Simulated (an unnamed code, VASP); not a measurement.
# Timings for PtIn: PBE, HSE06 and more

The system is a crystal of composition PtIn. A relaxation of cell and atoms at the HSE06 level (2 atoms, 5×5×5 k mesh) needed 56 s in the unnamed code, on one NVIDIA H100 GPU and 2 threads of an AMD EPYC 7R13 (Zen 3).

Starting cell: 2 atoms, space group R-3m, edges of 4.699 Å, angles of 39.4°, 18.77 Å³ per atom. Relaxations of cell and atoms, computed with the unnamed code. Settings: no spin polarisation.

| Method | Basis | k mesh | Relaxed volume (Å³/atom) | Gap (eV) | Wall time | Hardware | Notes |
| --- | --- | --- | --- | --- | --- | --- | --- |
| PBE | PAW, 420 eV | 7×7×7 | 18.74 | none | 4.3 s | 2 threads, Arm Neoverse V1 |  |
| r²SCAN | PAW, 500 eV | 10×10×10 | 18.17 | none | 25 s | 2 threads, Arm Neoverse V2 |  |
| HF | PAW, 420 eV | 5×5×5 | 19.45 | none | 1.7 min | 1 × NVIDIA H100 + 2 threads, AMD EPYC 7R13 (Zen 3) | also fields on a grid |
| HSE06 | PAW, 420 eV | 5×5×5 | 18.17 | none | 56 s | 1 × NVIDIA H100 + 2 threads, AMD EPYC 7R13 (Zen 3) |  |
| PBE0 | PAW, 420 eV | 5×5×5 | 18.23 | none | 57 s | 1 × NVIDIA H100 + 2 threads, AMD EPYC 7R13 (Zen 3) |  |
| PBEsol0 | PAW, 420 eV | 5×5×5 | 17.66 | none | 1.7 min | 1 × NVIDIA H100 + 2 threads, AMD EPYC 7R13 (Zen 3) | also fields on a grid |

No ratio to PBE is drawn for the higher levels, since the runs differ in hardware and settings.

The cell is the same as at the start above. Single points with forces and stress, run with VASP 6.6.1. Settings: no spin polarisation.

| Method | Basis | k mesh | Gap (eV) | Pressure (GPa) | Hardware | Notes |
| --- | --- | --- | --- | --- | --- | --- |
| PBE | PAW (In_d, Pt), 520 eV | 6×6×6 | none | −0.1 | 1 MPI rank, Intel Xeon Platinum 8375C (Ice Lake) |  |
| r²SCAN | PAW (In_d, Pt), 520 eV | 10×10×10 | none | −4.2 | 1 MPI rank, AMD EPYC 9R45 (Zen 5) | also bands on a path |
| PBE0 | PAW (In_d, Pt), 400 eV | 5×5×5 | none | −4.4 | 1 MPI rank, Intel Xeon Platinum 8488C (Sapphire Rapids) | also fields on a grid |

PBE0 includes a first step with PBE.

Each step of the PBE0 (VASP) run was launched with `mpirun -np 1 vasp_std > vasp.out`.

Each time is the wall time of a single run on a host shared with other jobs, which makes it rough. Other jobs may have used the GPU too. The unnamed code was a development build of December 2026, and later builds may differ in speed. The 5×5×5 mesh is coarse, and a denser one would cost more. Results belong to these settings; their convergence is not shown here.
